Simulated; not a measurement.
# How long does HSE06 take for Al34GeN36?

The system is a supercell of composition Al34GeN36 with a charge of −2 per cell. A run at the HSE06 level (71 atoms, 1×1×1 shifted k mesh) finished in 85 s, on 8 threads of an Arm Neoverse V2, building on an earlier run. Every run below took under five minutes.

Cell: 71 atoms, edges of 9.389, 9.389 and 10.035 Å, angles of 90°, 90° and 120°, 10.79 Å³ per atom. Single points with forces, computed with an electronic-structure code. Settings: a 1×1×1 shifted k mesh; no spin polarisation. Hardware for each run: 8 threads of an Arm Neoverse V2.
- PBE (plane waves to 420 eV with PAW (an earlier set); started from an earlier run): 6.8 s; gap 3.48 eV, largest force 0.014 eV/Å
- r²SCAN (plane waves to 500 eV with PAW (an earlier set)): 12 s; gap 3.99 eV, largest force 0.336 eV/Å
- HSE06 (plane waves to 420 eV with PAW (an earlier set); started from an earlier run; also populations and analysis of states): 85 s; gap 4.86 eV, largest force 0.399 eV/Å

No ratio to PBE is drawn for r²SCAN or HSE06, since the runs differ in settings. From PBE to HSE06 the gap goes from 3.48 to 4.86 eV.

The HSE06 run was launched with `dft run input.yaml --threads 8 --pin off --max-ram 19783MiB --backend cpu --events-out ev --progress --plain --runs-dir out`.

Times are wall-clock times, each measured once on a host shared with other jobs, which makes it rough. The times of the program are those of a development build of December 2026. Gaps lie between the cell's highest filled and lowest empty level on the k mesh. The 1×1×1 mesh is coarse, and a denser one would cost more. The results hold for the settings shown, and need not be converged.
